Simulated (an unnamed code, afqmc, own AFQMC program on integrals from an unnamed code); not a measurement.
# ZnH at 15 levels of theory: results, times and hardware

ZnH has 2 atoms, and is taken here as neutral and with spin multiplicity 2. A run at the CCSDTQ/def2-SVP level (36 basis functions) needed 69 s in the unnamed code, on one NVIDIA H100 GPU and 2 threads of an AMD EPYC 7R13 (Zen 3).

Neighbour distances: Zn–H 1.62 Å. Single points, computed with the unnamed code. Settings: def2-SVP (36 functions); unrestricted.

| Method | Energy (hartree) | Correlation energy (hartree) | Wall time | Hardware | Notes |
| --- | --- | --- | --- | --- | --- |
| PBE | −1779.38781 | – | 0.67 s | 1 thread, AMD EPYC 7R13 (Zen 3) |  |
| r²SCAN | −1779.64988 | – | 1.3 s | 1 thread, AMD EPYC 7R13 (Zen 3) |  |
| HF | −1778.08554 | – | 0.31 s | 1 thread, AMD EPYC 7R13 (Zen 3) |  |
| B3LYP | −1779.72129 | – | 0.88 s | 1 thread, AMD EPYC 7R13 (Zen 3) |  |
| PBE0 | −1779.41744 | – | 0.91 s | 1 thread, AMD EPYC 7R13 (Zen 3) |  |
| ωB97M-V | −1779.56291 | – | 3.3 s | 1 thread, AMD EPYC 7R13 (Zen 3) |  |
| B2PLYP | −1779.32955 | – | 0.97 s | 1 thread, AMD EPYC 7R13 (Zen 3) | 9 frozen orbitals |
| RPA@PBE | −1778.46066 | −0.39192 | 0.73 s | 1 thread, AMD EPYC 7R13 (Zen 3) | 9 frozen orbitals |
| CCSD(T) | −1778.37399 | −0.28846 | 0.94 s | 1 thread, AMD EPYC 7R13 (Zen 3) | 9 frozen orbitals |
| CCSDT(Q) | −1778.37265 | −0.28712 | 8.5 s | 1 thread, AMD EPYC 7R13 (Zen 3) | 9 frozen orbitals |
| CCSDTQ | −1778.37301 | −0.28748 | 69 s | 1 × NVIDIA H100 + 2 threads, AMD EPYC 7R13 (Zen 3) | 9 frozen orbitals |

No ratio to PBE is drawn for the higher levels, because of different hardware or searches for a lower state. CCSDTQ lies 0.98 millihartree above CCSD(T).

Another geometry was used too. Neighbour distances: Zn–H 1.63 Å. Single point, computed with afqmc (an in-house AFQMC program). Settings: def2-TZVP (54 functions); unrestricted; 13 correlated electrons; integrals made beforehand. AFQMC/HF (phaseless, with the HF trial state; statistical error 1.03 millihartree) result: energy −1778.72727 hartree.

Neighbour distances at the start: Zn–H 1.61 Å. Geometry optimisations, computed with the unnamed code. Settings: def2-TZVPP (78 functions); unrestricted. Each run used 2 threads of an Intel Xeon at 2.5 GHz (Skylake/Cascade Lake).

| Method | Energy (hartree) | Dipole (D) | Wall time | Notes |
| --- | --- | --- | --- | --- |
| PBE-D4 | −1779.66590 | 0.37 | 6.4 s |  |
| r²SCAN-D4 | −1779.91923 | 0.46 | 13 s |  |
| B3LYP-D4 | −1779.99220 | 0.51 | 9.8 s |  |
| B2PLYP | −1779.65229 | – | 27 s | 9 frozen orbitals |

No ratio to PBE-D4 is drawn for r²SCAN-D4, B3LYP-D4 or B2PLYP, because of possibly different numbers of steps.

The CCSDTQ/def2-SVP run was launched with `dft run in.yaml --threads 2 --pin off --events-out ev --progress --plain --max-ram 24576MiB --backend cuda --devices 0, --max-vram 18GiB`.

Times are wall-clock times, each measured once on a host shared with other jobs, which makes it rough. Other jobs may have used the GPU too. The times of the unnamed code are those of a development build of December 2026. Unless noted, its times include a search for a lower state from other starts. The results hold for the settings shown, and need not be converged.
